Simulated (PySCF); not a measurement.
# Timings for C2H10GeOSi2: PBE0 and B3LYP

C2H10GeOSi2 (SMILES CC(=O)[SiH2][SiH2][GeH3]) has 16 atoms, and is taken here as neutral and with spin multiplicity 1. A TDDFT calculation at the B3LYP/def2-SVPD level (229 basis functions) finished in 81 s in PySCF, on 1 thread of an Arm Neoverse N1. Every run below took under five minutes.

Neighbour distances include: Ge–Si 2.38 Å, Si–Si 2.34 Å, Si–C 1.95 Å, C–O 1.21 Å. TDDFT calculation with polarisability, computed with PySCF 2.14.0 (with in-house routines). Settings: def2-SVPD (229 functions); density fitting; continuum solvent, chloroform. B3LYP (6 singlets) took 81 s on 1 thread of an Arm Neoverse N1. Result: lowest singlet excitation 3.58 eV, HOMO–LUMO gap 5.21 eV.

The geometry is the same as above. NMR calculation, run with PySCF 2.14.0 (with in-house routines). Settings: pcSseg-1 (190 functions); density fitting; continuum solvent, water. PBE0 took 56 s on 1 thread of an Arm Neoverse N1. Result: mean C shielding 37.5 ppm, mean H shielding 27.83 ppm, HOMO–LUMO gap 5.75 eV.

Each time is the wall time of a single run on a host shared with other jobs, which makes it rough. Results belong to these settings; their convergence is not shown here.
